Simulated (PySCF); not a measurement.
# The cost of calculations on NaP3H5

NaP3H5 has 9 atoms, and is taken here with a charge of +1 and with spin multiplicity 1. A run at the ωB97X-D3(BJ)/def2-TZVP level (173 basis functions) finished in 6.6 s in PySCF, on 1 thread of an Arm Neoverse V1. Every run below took under a minute.

Neighbour distances: P–P 2.25 Å, Na–P 2.92 to 2.95 Å, P–H 1.42 to 1.43 Å. Single points, run with PySCF 2.14.0 (with in-house routines). Settings: def2-TZVP (173 functions); density fitting. Each one ran with 1 thread of an Arm Neoverse V1.

| Method | Energy (hartree) | HOMO–LUMO gap (eV) | Wall time |
| --- | --- | --- | --- |
| PBE-D3(BJ) | −1188.62559 | 4.24 | 11 s |
| ωB97X-D3(BJ) | −1189.30068 | 9.50 | 6.6 s |

With matching settings and hardware, ωB97X-D3(BJ) took about 0.58 times as long as PBE-D3(BJ). A ratio under one can come from fewer iterations or a quieter host.

Each time is the wall time of a single run on a shared host, where other jobs can slow it. Results belong to these settings; their convergence is not shown here.
